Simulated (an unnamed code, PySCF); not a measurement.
# The cost of calculations on C2H10GeN2

C2H10GeN2 (SMILES CN(C)[NH][GeH3]) has 15 atoms, and is taken here as neutral and with spin multiplicity 1.

Neighbour distances include: Ge–N 1.83 Å, N–N 1.41 Å, C–N 1.44 to 1.45 Å, Ge–H 1.49 to 1.51 Å. Single points, run with the unnamed code. Hardware for each run: 4 threads of an Arm Neoverse V1.
- r²SCAN-D4 (def2-SVP, 138 functions; no search from other starts): 2.1 s; energy −2268.15677 hartree
- HF (STO-3G, 48 functions): 0.22 s; energy −2239.85713 hartree

No ratio is drawn from the two times, since the runs differ in settings.

Another geometry was used too. Neighbour distances include: Ge–N 1.76 Å, N–N 1.43 Å, C–N 1.46 to 1.48 Å, Ge–H 1.52 to 1.60 Å. TDDFT calculation with polarisability, run with PySCF 2.14.0 (with in-house routines). Settings: def2-SVPD (198 functions); density fitting; PBE0 (5 singlets and 2 triplets). Result: lowest singlet excitation 5.49 eV, HOMO–LUMO gap 6.62 eV.

The r²SCAN-D4/def2-SVP run was launched with `dft run input.yaml --threads 4 --pin off --max-ram 7830MiB --events-out events.jsonl --progress --plain --runs-dir runs`.

Times are wall-clock times, each measured once on a host shared with other jobs, which makes it rough. The times of the unnamed code are those of a development build of December 2026. Unless noted, its times include a search for a lower state from other starts. Results belong to these settings; their convergence is not shown here.
